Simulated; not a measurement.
# Timings for C5H3NO2S: r²SCAN, CCSD(T) and more

C5H3NO2S (SMILES O=Cc1cc(=O)ncs1) has 12 atoms, and is taken here as neutral and with spin multiplicity 1. A run at the CCSD(T)/def2-SVP level (145 basis functions) finished in 42 s, on 4 threads of an Arm Neoverse V1. Every run below took under a minute.

Neighbour distances include: C–S 1.75 to 1.77 Å, C–O 1.21 Å, C–N 1.27 to 1.41 Å, C–C 1.35 to 1.49 Å. Single points, computed with an electronic-structure code. Each one ran with 4 threads of an Arm Neoverse V1.
- MP2 (def2-TZVPP, 332 functions; 13 frozen orbitals): 12 s; energy −794.50254 hartree, correlation energy −1.58648 hartree
- CCSD(T) (def2-SVP, 145 functions; 13 frozen orbitals): 42 s; energy −793.68602 hartree, correlation energy −1.37251 hartree

No ratio is drawn from the two times, since the runs differ in settings.

Another geometry was used too. Neighbour distances include: C–S 1.75 Å, C–O 1.20 to 1.21 Å, C–N 1.25 to 1.39 Å, C–C 1.35 to 1.48 Å. Single point, computed with an electronic-structure code. Settings: def2-SVP (145 functions); no search from other starts. r²SCAN-D4 took 2.2 s on 4 threads of an Arm Neoverse V1. Result: energy −795.03708 hartree.

The CCSD(T)/def2-SVP run was launched with `dft run input.yaml --threads 4 --pin off --max-ram 7830MiB --events-out events.jsonl --progress --plain --runs-dir runs`.

Each time is the wall time of a single run on a shared host, where other jobs can slow it. The program was a development build of December 2026, and later builds may differ in speed. Unless noted, its times include a search for a lower state from other starts. The results hold for the settings shown, and need not be converged.
